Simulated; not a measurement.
# What HF and r²SCAN cost for CH7GeMgS

CH7GeMgS (SMILES C[SH+][GeH2][MgH]) has 11 atoms, and is taken here with a charge of +1 and with spin multiplicity 1. A run at the r²SCAN-D4/def2-SVP level (117 basis functions) finished in 2.1 s, on 2 threads of an Intel Xeon at 2.7 GHz.

Neighbour distances include: Ge–S 2.44 Å, Mg–Ge 2.57 Å, C–S 1.82 Å, Ge–H 1.53 to 1.56 Å. Single points, computed with an electronic-structure code. Each one ran with 2 threads of an Intel Xeon at 2.7 GHz.
- r²SCAN-D4 (def2-SVP, 117 functions; no search from other starts): 2.1 s; energy −2716.74925 hartree
- HF (STO-3G, 48 functions): 0.35 s; energy −2683.41186 hartree

No cost ratio is given, since the runs differ in settings.

The r²SCAN-D4/def2-SVP run was launched with `dft run input.yaml --threads 2 --pin off --max-ram 4350MiB --events-out events.jsonl --progress --plain --runs-dir runs`.

Times are wall-clock times, each measured once on a shared host, where other jobs can slow it. The program was a development build of December 2026, and later builds may differ in speed. Unless noted, its times include a search for a lower state from other starts. The results hold for the settings shown, and need not be converged.
